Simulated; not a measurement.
# TaCl: results and run times by method

TaCl has 2 atoms, and is taken here with a charge of +1 and with spin multiplicity 2. A run at the CCSDT(Q)/def2-SVP level (50 basis functions) needed 47 s, on 1 thread of an Arm Neoverse V2.

Neighbour distances: Ta–Cl 2.16 Å. Single points, run with an electronic-structure code. Settings: core potential.

| Method | Basis | Energy (hartree) | Correlation energy (hartree) | Wall time | Hardware | Notes |
| --- | --- | --- | --- | --- | --- | --- |
| BLYP | def2-SVP (50 functions) | −516.69580 | – | 17 s | 1 thread, Arm Neoverse V2 | unrestricted |
| PBE | def2-SVP (50 functions) | −516.54626 | – | 21 s | 1 thread, Arm Neoverse V2 | unrestricted |
| r²SCAN | def2-SVP (50 functions) | −516.70834 | – | 50 s | 1 thread, Arm Neoverse V2 | unrestricted |
| HF | def2-SVP (50 functions) | −515.45592 | – | 2.8 s | 1 thread, Arm Neoverse V2 | unrestricted |
| B3LYP | def2-SVP (50 functions) | −516.74027 | – | 16 s | 1 thread, Arm Neoverse V2 | unrestricted |
| PBE0 | def2-SVP (50 functions) | −516.54156 | – | 7.0 s | 1 thread, Arm Neoverse V2 | unrestricted |
| ωB97M-V | def2-SVP (50 functions) | −516.59898 | – | 56 s | 1 thread, Arm Neoverse V2 | unrestricted |
| B2PLYP | def2-SVP (50 functions) | −516.37235 | – | 17 s | 1 thread, Arm Neoverse V2 | 9 frozen orbitals; unrestricted |
| MP2 | def2-SVPD (62 functions) | −515.65143 | −0.21595 | 3.1 s | 1 thread, Arm Neoverse V2 | 9 frozen orbitals; restricted open-shell |
| RPA@PBE | def2-SVP (50 functions) | −515.77819 | −0.35534 | 26 s | 1 thread, Arm Neoverse V2 | 9 frozen orbitals; unrestricted |
| CCSD(T) | def2-SVP (50 functions) | −515.66783 | −0.23807 | 11 s | 1 thread, Arm Neoverse V2 | 9 frozen orbitals; restricted open-shell |
| CCSD(T) | def2-TZVPP (98 functions) | −515.91803 | −0.31687 | 67 s | 1 × NVIDIA H100 + 2 threads, AMD EPYC 7R13 (Zen 3) | 9 frozen orbitals; restricted open-shell |
| CCSDT(Q) | def2-SVP (50 functions) | −515.67003 | −0.24026 | 47 s | 1 thread, Arm Neoverse V2 | 9 frozen orbitals; restricted open-shell |

No ratio to PBE/def2-SVP is drawn for the higher levels, because of different hardware or settings or searches for a lower state. ⟨S²⟩ of the unrestricted determinant reaches 1.70, against 0.75 for a pure spin state. CCSDT(Q)/def2-SVP lies 2.20 millihartree below CCSD(T)/def2-SVP.

The CCSDT(Q)/def2-SVP run was launched with `dft run in.yaml --threads 1 --pin off --events-out ev --progress --plain --max-ram 2393MiB`.

Each time is the wall time of a single run on a shared host, where other jobs can slow it. Other jobs may have used the GPU too. The program was a development build of December 2026, and later builds may differ in speed. Unless noted, its times include a search for a lower state from other starts. The results hold for the settings shown, and need not be converged.
